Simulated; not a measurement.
What PBE and r²SCAN cost for HgCd

The system is a crystal of composition HgCd. A run at the r²SCAN level (2 atoms, 18×18×18 k mesh) needed 78 s, on 1 thread of an Intel Xeon 6975P-C (Granite Rapids). Every run below took under five minutes.

Cell: 2 atoms, space group R-3m, edges of 5.068 Å, angles of 40.3°, 24.53 Å³ per atom. Single points with forces, stress, bands on a path, DOS, Bader charges and populations, run with an electronic-structure code. Settings: an 18×18×18 k mesh; no spin polarisation. Hardware for each run: 1 thread of an Intel Xeon 6975P-C (Granite Rapids).

Method  Basis        Gap (eV)  Pressure (GPa)  Wall time  Notes
LDA     PAW, 420 eV  none      −6.2            45 s       also fields on a grid
PBE     PAW, 420 eV  none      0.0             40 s
r²SCAN  PAW, 500 eV  none      −2.1            78 s

No ratio to PBE is drawn for r²SCAN, since the runs differ in settings.

The r²SCAN run was launched with:
    dft run input.yaml --threads 1 --pin off --max-ram 2560MiB --backend cpu --events-out ev --progress --plain --runs-dir out

Each time is the wall time of a single run on a shared host, where other jobs can slow it. The program was a development build of December 2026, and later builds may differ in speed. The results hold for the settings shown, and need not be converged.
